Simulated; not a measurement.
C2H3BrF2 at 11 levels of theory: results, times and hardware

C2H3BrF2 (SMILES FC(F)CBr) has 8 atoms, and is taken here as neutral and with spin multiplicity 1. A run at the CCSD(T)/def2-TZVPP level (214 basis functions) needed 36 s, on 4 threads of an Intel Xeon 6975P-C (Granite Rapids). Every run below took under a minute.

Neighbour distances: C–Br 1.93 Å, C–F 1.35 to 1.36 Å, C–C 1.51 Å, C–H 1.09 Å. Single points, computed with an electronic-structure code. Each one ran with 4 threads of an Intel Xeon 6975P-C (Granite Rapids).

Method     Basis                       Energy (hartree)  Correlation energy (hartree)  HOMO–LUMO gap (eV)  Dipole (D)  Wall time  Notes
LDA        def2-TZVPP (214 functions)  −2846.43549       –                             5.55                –           0.55 s
BLYP-D4    def2-TZVPP (214 functions)  −2851.96470       –                             5.58                –           0.85 s
B97M-V     def2-TZVPP (214 functions)  −2851.44644       –                             6.41                –           3.3 s
r²SCAN-D4  def2-TZVPP (214 functions)  −2851.83938       –                             6.23                1.41        1.9 s      also forces
HSE06-D4   def2-TZVPP (214 functions)  −2851.39720       –                             7.24                –           1.4 s
LC-ωPBE    def2-TZVPP (214 functions)  −2851.47106       –                             13.23               –           1.1 s
PBE0-D4    def2-TZVPP (214 functions)  −2851.40542       –                             8.03                –           1.3 s
B2PLYP     def2-TZVPP (214 functions)  −2851.42150       –                             –                   –           2.2 s      13 frozen orbitals
MP2        def2-QZVPP (407 functions)  −2850.45403       −1.49548                      –                   –           10 s       13 frozen orbitals
RPA@PBE    def2-TZVPP (214 functions)  −2850.52637       −1.69222                      –                   –           2.1 s      13 frozen orbitals
CCSD(T)    def2-TZVPP (214 functions)  −2850.06410       −1.16697                      –                   –           36 s       13 frozen orbitals

On like hardware and at like settings, B2PLYP/def2-TZVPP took about 0.68 times as long as B97M-V/def2-TZVPP, RPA@PBE/def2-TZVPP about 0.65 times and CCSD(T)/def2-TZVPP about 11 times. A ratio under one can come from fewer iterations or a quieter host. No ratio to B97M-V/def2-TZVPP is drawn for MP2/def2-QZVPP, since the runs differ in settings.

The CCSD(T)/def2-TZVPP run was launched with:
    dft run in.yaml --threads 4 --pin off --events-out ev --progress --plain --max-ram 10444MiB

Times are wall-clock times, each measured once on a host shared with other jobs, which makes it rough. The program was a development build of December 2026, and later builds may differ in speed. Unless noted, its times include a search for a lower state from other starts. Results belong to these settings; their convergence is not shown here.
